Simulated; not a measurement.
# Timings for CH2BClSi: HF and r²SCAN

CH2BClSi (SMILES [Si]=CBCl) has 6 atoms, and is taken here as neutral and with spin multiplicity 1. A run at the r²SCAN-D4/def2-SVP level (74 basis functions) needed 1.5 s, on 1 thread of an Arm Neoverse V2. Every run below took under ten seconds.

Neighbour distances include: B–Cl 1.76 Å, Si–C 1.79 Å, B–C 1.49 Å, C–H 1.09 Å. Single points, computed with an electronic-structure code. Hardware for each run: 1 thread of an Arm Neoverse V2.

| Method | Basis | Energy (hartree) | Wall time | Notes |
| --- | --- | --- | --- | --- |
| r²SCAN-D4 | def2-SVP (74 functions) | −813.43608 | 1.5 s | no search from other starts |
| HF | STO-3G (30 functions) | −803.07981 | 0.14 s |  |

No cost ratio is given, since the runs differ in settings.

The r²SCAN-D4/def2-SVP run was launched with `dft run input.yaml --threads 1 --pin off --max-ram 2610MiB --events-out events.jsonl --progress --plain --runs-dir runs`.

Times are wall-clock times, each measured once on a shared host, where other jobs can slow it. The program was a development build of December 2026, and later builds may differ in speed. Unless noted, its times include a search for a lower state from other starts. The results hold for the settings shown, and need not be converged.
